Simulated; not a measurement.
# CH3AgCl: results and run times by method

CH3AgCl (SMILES CCl.[Ag+]) has 6 atoms, and is taken here with a charge of +1 and with spin multiplicity 1. A run at the CCSD(T)/def2-TZVPPD level (195 basis functions) needed 43 s, on 4 threads of an Intel Xeon Platinum 8259CL (Cascade Lake). Every run below took under a minute.

Neighbour distances: C–Cl 1.81 Å, C–H 1.09 Å. No bond of normal length joins Ag and CH3Cl, which come within 3.60 Å. Single points, computed with an electronic-structure code. Settings: def2-TZVPPD (195 functions); core potential. Each run used 4 threads of an Intel Xeon Platinum 8259CL (Cascade Lake).
- PBE-D4: 1.8 s; energy −646.60991 hartree
- r²SCAN-D4: 2.3 s; energy −646.83208 hartree
- B3LYP-D4: 2.0 s; energy −646.92358 hartree
- PBE0-D4: 1.6 s; energy −646.64408 hartree, HOMO–LUMO gap 3.25 eV
- ωB97M-V: 5.0 s; energy −646.73691 hartree
- CCSD(T) (6 frozen orbitals): 43 s; energy −646.06964 hartree, correlation energy −1.02836 hartree

At the same numerical settings on the same kind of machine, r²SCAN-D4 took about 1.3 times as long as PBE-D4, ωB97M-V about 2.9 times and CCSD(T) about 24 times.

The CCSD(T) run was launched with `dft run in.yaml --threads 4 --pin off --events-out ev --progress --plain --max-ram 9574MiB`.

Times are wall-clock times, each measured once on a host shared with other jobs, which makes it rough. The program was a development build of December 2026, and later builds may differ in speed. Unless noted, its times include a search for a lower state from other starts. The results hold for the settings shown, and need not be converged.
